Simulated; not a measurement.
# How long does HSE06 take for LiGaO2?

The system is a periodic cell of composition LiGaO2. A run at the HSE06 level (4 atoms, 6×6×4 k mesh) finished in 66 s, on 4 threads of an Arm Neoverse N1.

Cell: 4 atoms, edges of 3.073, 3.073 and 4.477 Å, angles of 90°, 90° and 90.3°, 10.57 Å³ per atom. Single points with forces, stress and bands on a path, run with an electronic-structure code. Settings: no spin polarisation. Each run used 4 threads of an Arm Neoverse N1.

| Method | Basis | k mesh | Gap (eV) | Pressure (GPa) | Largest force (eV/Å) | Wall time | Notes |
| --- | --- | --- | --- | --- | --- | --- | --- |
| PBE | PAW, 420 eV | 8×8×6 | 3.12 | 5.7 | 0.390 | 4.3 s | also fields on a grid |
| r²SCAN | PAW, 500 eV | 8×8×6 | 3.68 | 0.0 | 0.002 | 8.8 s |  |
| HSE06 | PAW, 420 eV | 6×6×4 | 4.83 | 0.2 | 0.083 | 66 s | also fields on a grid |

No ratio to PBE is drawn for r²SCAN or HSE06, since the runs differ in settings.

The HSE06 run was launched with `dft run input.yaml --threads 4 --pin off --max-ram 3686MiB --backend cpu --events-out ev --progress --plain --runs-dir out`.

Each time is the wall time of a single run on a shared host, where other jobs can slow it. The program was a development build of December 2026, and later builds may differ in speed. Gaps are read on the k mesh, which can miss the band edges. Results belong to these settings; their convergence is not shown here.
